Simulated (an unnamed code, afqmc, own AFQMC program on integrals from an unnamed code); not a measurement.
How long does CCSDT(Q) take for CH3Al?

CH3Al has 5 atoms, and is taken here with a charge of +1 and with spin multiplicity 2. A run at the CCSDT(Q)/cc-pVDZ level (47 basis functions) needed 19 s in the unnamed code, on 1 thread of an Arm Neoverse V1.

Neighbour distances: Al–C 1.78 Å, Al–H 1.57 Å, C–H 1.09 Å. Single points, run with the unnamed code. Settings: unrestricted.

Method    Basis                       Energy (hartree)  Correlation energy (hartree)  Wall time  Hardware                                        Notes
BLYP      cc-pVDZ (47 functions)      −281.94649        –                             1.2 s      1 thread, Arm Neoverse V1
PBE       cc-pVDZ (47 functions)      −281.76558        –                             1.2 s      1 thread, Arm Neoverse V1
r²SCAN    cc-pVDZ (47 functions)      −281.91352        –                             2.9 s      1 thread, Arm Neoverse V1
HF        cc-pVDZ (47 functions)      −281.21156        –                             0.30 s     1 thread, Arm Neoverse V1
B3LYP     cc-pVDZ (47 functions)      −281.99049        –                             1.6 s      1 thread, Arm Neoverse V1
PBE0      cc-pVDZ (47 functions)      −281.80077        –                             1.6 s      1 thread, Arm Neoverse V1
ωB97M-V   cc-pVDZ (47 functions)      −281.92385        –                             7.0 s      1 thread, Arm Neoverse V1
B2PLYP    cc-pVDZ (47 functions)      −281.80135        –                             1.8 s      1 thread, Arm Neoverse V1                       6 frozen orbitals
MP2       def2-SVP (47 functions)     −281.27273        −0.16984                      0.27 s     1 thread, Arm Neoverse V1                       no frozen orbitals
RPA@PBE   cc-pVDZ (47 functions)      −281.50978        −0.31228                      2.0 s      1 thread, Arm Neoverse V1                       6 frozen orbitals
CCSD(T)   cc-pVDZ (47 functions)      −281.40388        −0.19232                      1.1 s      1 thread, Arm Neoverse V1                       6 frozen orbitals
CCSD(T)   def2-TZVPP (115 functions)  −281.46174        −0.22882                      7.5 s      1 thread, Intel Xeon Platinum 8375C (Ice Lake)  6 frozen orbitals
CCSDT(Q)  cc-pVDZ (47 functions)      −281.40487        −0.19330                      19 s       1 thread, Arm Neoverse V1                       6 frozen orbitals

No ratio to PBE/cc-pVDZ is drawn for the higher levels, because of different hardware or settings or searches for a lower state. CCSDT(Q)/cc-pVDZ lies 0.99 millihartree below CCSD(T)/cc-pVDZ.

The geometry is the same as above. Single point, computed with afqmc (an in-house AFQMC program). Settings: cc-pVDZ (47 functions); unrestricted; 9 correlated electrons; integrals made beforehand. AFQMC/CISD (phaseless, with the CISD trial state; statistical error 0.22 millihartree) result: energy −281.40429 hartree.

The CCSDT(Q)/cc-pVDZ run was launched with:
    dft run in.yaml --threads 1 --pin off --events-out ev --progress --plain --max-ram 2393MiB

Each time is the wall time of a single run on a shared host, where other jobs can slow it. The times of the unnamed code are those of a development build of December 2026. Unless noted, its times include a search for a lower state from other starts. Results belong to these settings; their convergence is not shown here.
